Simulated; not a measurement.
# How long does RPA@PBE take for C8H24Si9?

C8H24Si9 has 41 atoms, and is taken here as neutral and with spin multiplicity 1. A run at the RPA@PBE/def2-SVP level (394 basis functions) needed 7.0 s, on one NVIDIA H100 GPU and 2 threads of an AMD EPYC 7R13 (Zen 3), building on an earlier run.

Neighbour distances: Si–C 1.90 to 1.91 Å, Si–H 1.51 Å, C–H 1.11 to 1.12 Å. Single points, run with an electronic-structure code. Settings: no search from other starts. Hardware for each run: one NVIDIA H100 GPU and 2 threads of an AMD EPYC 7R13 (Zen 3).

| Method | Basis | Energy (hartree) | Correlation energy (hartree) | HOMO–LUMO gap (eV) | Dipole (D) | Wall time | Notes |
| --- | --- | --- | --- | --- | --- | --- | --- |
| PBE-D4 | def2-SVP (394 functions) | −2922.18245 | – | 5.39 | – | 3.8 s | started from an earlier run |
| r²SCAN-D4 | def2-TZVP (725 functions) | −2924.77336 | – | 5.68 | 1.94 | 8.0 s | density fitting; started from an earlier run; also forces |
| HF | 6-31G (237 functions) | −2916.84563 | – | 13.27 | – | 2.7 s |  |
| B3LYP-D4 | 6-31G (237 functions) | −2924.68645 | – | 7.27 | – | 4.2 s |  |
| HSE06-D4 | def2-TZVP (725 functions) | −2923.67815 | – | 6.32 | – | 5.5 s | density fitting; started from an earlier run |
| PBE0-D4 | def2-SVP (394 functions) | −2922.52298 | – | 7.33 | – | 4.0 s | started from an earlier run |
| MP2 | def2-SVP (394 functions) | −2918.45473 | −1.98565 | – | – | 4.1 s | 53 frozen orbitals; started from an earlier run |
| RPA@PBE | def2-SVP (394 functions) | −2919.71883 | −3.41505 | – | – | 7.0 s | 53 frozen orbitals; started from an earlier run |

No ratio to PBE-D4/def2-SVP is drawn for the higher levels, because of different settings or a start from an earlier run.

The RPA@PBE/def2-SVP run was launched with `dft run in.yaml --threads 2 --pin off --events-out ev --progress --plain --max-ram 22528MiB --backend cuda --devices 0, --max-vram 18GiB`.

Times are wall-clock times, each measured once on a shared host, where other jobs can slow it. Other jobs may have used the GPU too. The times of the program are those of a development build of December 2026. Results belong to these settings; their convergence is not shown here.
